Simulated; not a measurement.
# Timings for CH6OSSi: PBE and r²SCAN

CH6OSSi (SMILES CS[SiH2]O) has 10 atoms, and is taken here as neutral and with spin multiplicity 3, which need not be its ground state. A run at the r²SCAN-D4/def2-SVP level (94 basis functions) finished in 1.9 s, on 2 threads of an Intel Xeon 6975P-C (Granite Rapids). Every run below took under a minute.

Neighbour distances include: Si–S 2.15 Å, C–S 1.82 Å, Si–O 1.62 Å, Si–H 1.45 Å. Single point, run with an electronic-structure code. Settings: def2-SVP (94 functions); unrestricted; no search from other starts. r²SCAN-D4 took 1.9 s on 2 threads of an Intel Xeon 6975P-C (Granite Rapids). Result: energy −804.04984 hartree.

Another geometry was used too. Neighbour distances include: Si–S 2.12 Å, C–S 1.82 Å, Si–O 1.65 Å, Si–H 1.48 to 1.49 Å. Single point, run with an electronic-structure code. Settings: def2-TZVPD (220 functions); unrestricted. PBE took 20 s on 2 threads of an Arm Neoverse V1. Result: energy −804.11932 hartree.

The r²SCAN-D4/def2-SVP run was launched with `dft run input.yaml --threads 2 --pin off --max-ram 4350MiB --events-out events.jsonl --progress --plain --runs-dir runs`.

Each time is the wall time of a single run on a host shared with other jobs, which makes it rough. The program was a development build of December 2026, and later builds may differ in speed. Unless noted, its times include a search for a lower state from other starts. Results belong to these settings; their convergence is not shown here.
